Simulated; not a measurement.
# The cost of calculations on C3H9As

C3H9As has 13 atoms, and is taken here as neutral and with spin multiplicity 3, which need not be its ground state. A run at the PBE0-D4/def2-TZVP level (195 basis functions) took 7.5 s, on 4 threads of an Arm Neoverse V1. Every run below took under a minute.

Neighbour distances: C–As 2.01 Å, C–C 1.53 Å, As–H 1.53 Å, C–H 1.10 Å. Single points, computed with an electronic-structure code. Settings: def2-TZVP (195 functions); unrestricted; no search from other starts. Hardware for each run: 4 threads of an Arm Neoverse V1.
- PBE-D4 (started from an earlier run): 4.5 s; energy −2354.95221 hartree
- r²SCAN-D4 (started from an earlier run): 10 s; energy −2355.36905 hartree
- PBE0-D4: 7.5 s; energy −2355.03789 hartree

No ratio to PBE-D4 is drawn for r²SCAN-D4 or PBE0-D4, because of different settings or a start from an earlier run.

The PBE0-D4 run was launched with `dft run in.yaml --threads 4 --pin off --events-out ev --progress --plain --max-ram 3916MiB`.

Times are wall-clock times, each measured once on a host shared with other jobs, which makes it rough. The program was a development build of December 2026, and later builds may differ in speed. Results belong to these settings; their convergence is not shown here.
